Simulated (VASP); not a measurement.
# Sc2NF2: results and run times by method

The system is a slab of composition Sc2NF2. A run at the r²SCAN level (5 atoms, 15×15×1 k mesh) needed 22 min in VASP, with 1 MPI rank on an Intel Xeon.

Cell: 5 atoms, edges of 3.110, 3.110 and 34.000 Å, angles of 90°, 90° and 120°. Single points with forces and stress, run with VASP 6.6.1. Settings: a 15×15×1 k mesh; no spin polarisation.
- PBE-D3(BJ) (plane waves to 520 eV with PAW (F, N, Sc_sv); also fields on a grid): 3.8 min with 1 MPI rank on an Intel Xeon 6975P-C (Granite Rapids); no gap, largest force 0.042 eV/Å
- r²SCAN (plane waves to 580 eV with PAW (F, N, Sc_sv)): 22 min with 1 MPI rank on an Intel Xeon; no gap, largest force 0.204 eV/Å

No ratio is drawn from the two times, since the runs differ in hardware and settings. The time of r²SCAN includes a first step with PBE, which took 5.2 min.

Each step of the r²SCAN run was launched with `mpirun -np 1 vasp_std > vasp.out`.

Each time is the wall time of a single run on a host shared with other jobs, which makes it rough. Results belong to these settings; their convergence is not shown here.
